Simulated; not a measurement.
# La5Bi3Br: results and run times by method

The system is a crystal of composition La5Bi3Br. A relaxation of cell and atoms at the r²SCAN level (18 atoms, 4×4×5 k mesh) needed 93 s, on 6 threads of an Intel Xeon 6975P-C (Granite Rapids).

Starting cell: 18 atoms, space group P6_3/mcm, edges of 9.742, 9.742 and 6.795 Å, angles of 90°, 90° and 120°, 31.03 Å³ per atom. Relaxation of cell and atoms, computed with an electronic-structure code. Settings: plane waves to 500 eV with PAW (an earlier set); a 4×4×5 k mesh; no spin polarisation. r²SCAN took 93 s on 6 threads of an Intel Xeon 6975P-C (Granite Rapids). Result: relaxed volume 31.94 Å³/atom, no gap.

Starting cell: 18 atoms, space group P6_3/mcm, edges of 9.832, 9.832 and 6.859 Å, angles of 90°, 90° and 120°, 31.90 Å³ per atom. Relaxation of cell and atoms, computed with an electronic-structure code. Settings: plane waves to 420 eV with PAW; a 6×6×6 k mesh; no spin polarisation. PBE took 11 min on 1 thread of an Arm Neoverse V1. Result: relaxed volume 32.00 Å³/atom, no gap.

The r²SCAN run was launched with `dft run input.yaml --threads 6 --pin off --max-ram 14336MiB --backend cpu --events-out ev --progress --plain --runs-dir out`.

Each time is the wall time of a single run on a host shared with other jobs, which makes it rough. The program was a development build of December 2026, and later builds may differ in speed. Results belong to these settings; their convergence is not shown here.
